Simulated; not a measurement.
# C2H5GeNO: results and run times by method

C2H5GeNO (SMILES N=[C]1[CH2][GeH]1[OH]) has 10 atoms, and is taken here as neutral and with spin multiplicity 1. A run at the CCSD(T)/def2-TZVPP level (242 basis functions) finished in 2.6 min, on 4 threads of an Arm Neoverse V2. Every run below took under five minutes.

Neighbour distances include: Ge–O 1.78 Å, Ge–C 1.95 to 1.97 Å, C–N 1.25 Å, C–C 1.51 Å. Single points, computed with an electronic-structure code. Hardware for each run: 4 threads of an Arm Neoverse V2.

| Method | Basis | Energy (hartree) | Correlation energy (hartree) | HOMO–LUMO gap (eV) | Dipole (D) | Wall time | Notes |
| --- | --- | --- | --- | --- | --- | --- | --- |
| PBE-D4 | def2-TZVPP (242 functions) | −2285.67602 | – | 3.02 | 0.66 | 2.0 s | also forces |
| r²SCAN-D4 | def2-TZVPP (242 functions) | −2286.10577 | – | 3.42 | 0.66 | 3.7 s | also forces |
| B3LYP-D4 | def2-TZVPP (242 functions) | −2286.28496 | – | 4.82 | 0.75 | 3.7 s | also forces |
| PBE0-D4 | def2-TZVPP (242 functions) | −2285.73090 | – | 5.22 | – | 2.5 s |  |
| ωB97X-V | def2-TZVPP (242 functions) | −2285.96595 | – | 9.72 | – | 6.0 s |  |
| B2PLYP | def2-TZVPP (242 functions) | −2285.69607 | – | – | – | 4.6 s | 13 frozen orbitals |
| MP2 | def2-QZVPP (467 functions) | −2284.72964 | −1.33844 | – | – | 19 s | 13 frozen orbitals |
| CCSD(T) | def2-TZVPP (242 functions) | −2284.42405 | −1.08442 | – | – | 2.6 min | 13 frozen orbitals |

With matching settings and hardware, r²SCAN-D4/def2-TZVPP took about 1.9 times as long as PBE-D4/def2-TZVPP, and B3LYP-D4/def2-TZVPP about 1.8 times. No ratio to PBE-D4/def2-TZVPP is drawn for the other higher levels, since the runs differ in settings.

The CCSD(T)/def2-TZVPP run was launched with `dft run in.yaml --threads 4 --pin off --events-out ev --progress --plain --max-ram 10444MiB`.

Times are wall-clock times, each measured once on a host shared with other jobs, which makes it rough. The program was a development build of December 2026, and later builds may differ in speed. Unless noted, its times include a search for a lower state from other starts. The results hold for the settings shown, and need not be converged.
